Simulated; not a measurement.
# Si2NH8OCl at 2 levels of theory: results, times and hardware

Si2NH8OCl has 13 atoms, and is taken here as neutral and with spin multiplicity 1. A geometry optimisation at the PBE0/def2-SVP level (122 basis functions) took 33 s, on 4 threads of an Intel Xeon Platinum 8581C (Emerald Rapids).

Neighbour distances at the start include: Si–Cl 2.09 Å, Si–O 1.67 Å, Si–N 1.79 Å, Si–H 1.48 to 1.50 Å. No bond of normal length joins SiNH4Cl and SiH4O, which come within 2.25 Å. Geometry optimisation, computed with an electronic-structure code. Settings: def2-SVP (122 functions). PBE0 took 33 s on 4 threads of an Intel Xeon Platinum 8581C (Emerald Rapids). Result: energy −1173.10161 hartree, dipole 2.32 D.

Neighbour distances at the start include: Si–Cl 2.13 Å, Si–O 1.68 Å, Si–N 1.70 Å, Si–H 1.50 to 1.51 Å. No bond of normal length joins SiNH4Cl and SiH4O, which come within 2.00 Å. Geometry optimisation, computed with an electronic-structure code. Settings: def2-SVP (122 functions). LDA took 21 s on 4 threads of an Arm Neoverse V1. Result: energy −1168.77865 hartree, dipole 0.96 D.

The PBE0 run was launched with `dft run input.yaml --threads 4 --pin off --max-ram 5120MiB --backend cpu --events-out ev --progress --plain --runs-dir out`.

Times are wall-clock times, each measured once on a host shared with other jobs, which makes it rough. The program was a development build of December 2026, and later builds may differ in speed. Unless noted, its times include a search for a lower state from other starts. Results belong to these settings; their convergence is not shown here.
